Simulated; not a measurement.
# Timings for C6H18Al3F3: PBE, PBE0 and more

C6H18Al3F3 has 30 atoms, and is taken here with a charge of +1 and with spin multiplicity 2. A run at the PBE0-D4/def2-SVP level (270 basis functions) took 15 s, on 4 threads of an Arm Neoverse V2.

Neighbour distances: Al–F 1.83 Å, Al–C 1.94 Å, C–H 1.10 Å. Single points, run with an electronic-structure code. Settings: def2-SVP (270 functions); unrestricted; no search from other starts. Each run used 4 threads of an Arm Neoverse V2.
- PBE-D4 (started from an earlier run): 9.5 s; energy −1264.71279 hartree
- PBE0-D4: 15 s; energy −1264.82461 hartree
- r²SCAN0-D4 (started from an earlier run): 24 s; energy −1265.31838 hartree

No ratio to PBE-D4 is drawn for PBE0-D4 or r²SCAN0-D4, because of different settings or a start from an earlier run.

The PBE0-D4 run was launched with `dft run in.yaml --threads 4 --pin off --events-out ev --progress --plain --max-ram 6963MiB`.

Each time is the wall time of a single run on a shared host, where other jobs can slow it. The times of the program are those of a development build of December 2026. Results belong to these settings; their convergence is not shown here.
